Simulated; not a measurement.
# Ba15Ti16O48 at 3 levels of theory: results, times and hardware

The system is a supercell of composition Ba15Ti16O48 with a charge of −2 per cell. A run at the HSE06 level (79 atoms, 1×1×1 k mesh) finished in 15 s, on one NVIDIA H100 GPU and 4 threads of an AMD EPYC 7R13 (Zen 3). Every run below took under a minute.

Cell: 79 atoms, edges of 11.587, 11.587 and 11.270 Å, angles of 60.9°, 60.9° and 58.2°, 13.52 Å³ per atom. Single points with forces, run with an electronic-structure code. Settings: no spin polarisation. Hardware for each run: one NVIDIA H100 GPU and 4 threads of an AMD EPYC 7R13 (Zen 3).

| Method | Basis | k mesh | Gap (eV) | Largest force (eV/Å) | Wall time |
| --- | --- | --- | --- | --- | --- |
| PBE | PAW (an earlier set), 420 eV | 1×1×1 shifted | 2.58 | 0.090 | 1.9 s |
| r²SCAN | PAW (an earlier set), 500 eV | 1×1×1 | 2.79 | 0.263 | 2.4 s |
| HSE06 | PAW (an earlier set), 420 eV | 1×1×1 | 3.92 | 0.610 | 15 s |

No ratio to PBE is drawn for r²SCAN or HSE06, since the runs differ in settings.

Each time is the wall time of a single run on a shared host, where other jobs can slow it. Other jobs may have used the GPU too. The times of the program are those of a development build of December 2026. Gaps lie between the cell's highest filled and lowest empty level on the k mesh. The results hold for the settings shown, and need not be converged.
